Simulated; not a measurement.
# BGeSiH2Br at 2 levels of theory: results, times and hardware

BGeSiH2Br (SMILES B[Si](=[Ge])Br) has 6 atoms, and is taken here as neutral and with spin multiplicity 3, which need not be its ground state. A run at the r²SCAN-D4/def2-SVP level (106 basis functions) finished in 3.3 s, on 2 threads of an Intel Xeon Platinum 8375C (Ice Lake). Every run below took under ten seconds.

Neighbour distances: Si–Br 2.38 Å, Ge–Si 2.32 Å, B–Si 1.93 Å, B–H 1.17 to 1.18 Å. Single points, computed with an electronic-structure code. Settings: unrestricted. Each one ran with 2 threads of an Intel Xeon Platinum 8375C (Ice Lake).

| Method | Basis | Energy (hartree) | Wall time | Notes |
| --- | --- | --- | --- | --- |
| r²SCAN-D4 | def2-SVP (106 functions) | −4965.90589 | 3.3 s | no search from other starts |
| HF | STO-3G (52 functions) | −4907.48001 | 3.6 s |  |

No ratio is drawn from the two times, since the runs differ in settings.

The r²SCAN-D4/def2-SVP run was launched with `dft run input.yaml --threads 2 --pin off --max-ram 4350MiB --events-out events.jsonl --progress --plain --runs-dir runs`.

Each time is the wall time of a single run on a shared host, where other jobs can slow it. The times of the program are those of a development build of December 2026. Unless noted, its times include a search for a lower state from other starts. Results belong to these settings; their convergence is not shown here.
